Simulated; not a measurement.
# Timings for Si4O4: PBE, PBE0 and more

Si4O4 has 8 atoms, and is taken here with a charge of +1 and with spin multiplicity 2. A geometry optimisation at the PBE0-D4/def2-TZVPP level (292 basis functions) took 3.5 min, on 4 threads of an Intel Xeon at 2.7 GHz. Every run below took under five minutes.

Neighbour distances at the start: Si–Si 2.63 Å, Si–O 1.65 to 1.89 Å. Geometry optimisations, computed with an electronic-structure code. Settings: unrestricted.
- PBE-D4 (def2-SVP, 128 functions): 20 s on 4 threads of an Arm Neoverse V1; energy −1457.35150 hartree
- HF (6-31G*, 136 functions): 83 s on 4 threads of an Arm Neoverse V1; energy −1455.13237 hartree
- PBE0-D4 (def2-TZVPP, 292 functions): 3.5 min on 4 threads of an Intel Xeon at 2.7 GHz; energy −1458.22588 hartree

No ratio to PBE-D4/def2-SVP is drawn for PBE0-D4/def2-TZVPP, since the runs differ in hardware and settings.

The PBE0-D4/def2-TZVPP run was launched with `dft run input.yaml --threads 4 --pin off --max-ram 10240MiB --backend cpu --events-out ev --progress --plain --runs-dir out`.

Times are wall-clock times, each measured once on a shared host, where other jobs can slow it. The program was a development build of December 2026, and later builds may differ in speed. Unless noted, its times include a search for a lower state from other starts. Results belong to these settings; their convergence is not shown here.
